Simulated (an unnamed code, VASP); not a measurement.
What PBE and HSE06 cost for Ga3AsP2

The system is a crystal of composition Ga3AsP2. A run at the HSE06 level (6 atoms, 6×6×2 k mesh) took 87 s in the unnamed code, on 4 threads of an Arm Neoverse N1.

Cell: 6 atoms, space group P3m1, edges of 3.906, 3.906 and 9.562 Å, angles of 90°, 90° and 120°, 21.06 Å³ per atom. Single points with forces and stress, run with the unnamed code. Settings: a 6×6×2 k mesh; no spin polarisation.

Method  Basis        Gap (eV)  Pressure (GPa)  Largest force (eV/Å)  Wall time  Hardware                                        Notes
PBE     PAW, 420 eV  1.22      2.6             0.060                 3.1 s      4 threads, Arm Neoverse N1
r²SCAN  PAW, 500 eV  1.63      0.0             0.005                 3.7 s      2 threads, Intel Xeon 6975P-C (Granite Rapids)
HSE06   PAW, 420 eV  2.06      0.6             0.015                 87 s       4 threads, Arm Neoverse N1
PBE0    PAW, 420 eV  2.70      0.4             0.013                 65 s       4 threads, Intel Xeon 6975P-C (Granite Rapids)  also bands on a path

On like hardware and at like settings, HSE06 took about 28 times as long as PBE. No ratio to PBE is drawn for r²SCAN or PBE0, since the runs differ in hardware and settings. From PBE to HSE06 the gap goes from 1.22 to 2.06 eV.

Starting cell: 6 atoms, space group P3m1, edges of 3.948, 3.948 and 9.677 Å, angles of 90°, 90° and 120°, 21.78 Å³ per atom. Relaxation of cell and atoms, computed with VASP 6.6.1. Settings: plane waves to 600 eV with PAW (As, Ga_d, P); a 6×6×4 k mesh; no spin polarisation; r²SCAN. Result: relaxed volume 21.05 Å³/atom, gap 1.62 eV.

The HSE06 run was launched with:
    dft run input.yaml --threads 4 --pin off --max-ram 4608MiB --backend cpu --events-out ev --progress --plain --runs-dir out

Times are wall-clock times, each measured once on a host shared with other jobs, which makes it rough. The unnamed code was a development build of December 2026, and later builds may differ in speed. Gaps are read on the k mesh, which can miss the band edges. Results belong to these settings; their convergence is not shown here.
